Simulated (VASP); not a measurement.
# The cost of calculations on CoNiN

The system is a crystal of composition CoNiN. A run at the r²SCAN level (3 atoms, 6×6×6 k mesh) finished in 4.9 min in VASP, with 1 MPI rank on an AMD EPYC 7R43 (Zen 3). Every run below took under ten minutes.

Cell: 3 atoms, space group P-6m2, edges of 3.176, 3.176 and 3.694 Å, angles of 90°, 90° and 120°, 10.76 Å³ per atom. Single points with forces, stress and populations, computed with VASP 6.6.1. Settings: spin-polarised.

| Method | Basis | k mesh | Gap (eV) | Pressure (GPa) | Net moment (μB) | Wall time | Hardware | Notes |
| --- | --- | --- | --- | --- | --- | --- | --- | --- |
| PBE+U | PAW (Co, N, Ni), 600 eV | 11×11×8 | none | 7.1 | 2.83 | 3.0 min | 1 MPI rank, Intel Xeon Platinum 8559C (Emerald Rapids) | U = 4 eV on Co, 5 eV on Ni; also fields on a grid |
| r²SCAN | PAW (Co, N, Ni), 660 eV | 6×6×6 | none | −5.5 | 0.00 | 4.9 min | 1 MPI rank, AMD EPYC 7R43 (Zen 3) |  |

No cost ratio is given, since the runs differ in hardware and settings. The time of r²SCAN includes a first step with PBE, which took 60 s.

Each step of the r²SCAN run was launched with `mpirun -np 1 vasp_std > vasp.out`.

Each time is the wall time of a single run on a shared host, where other jobs can slow it. Some runs may not have reached the lowest state. The results hold for the settings shown, and need not be converged.
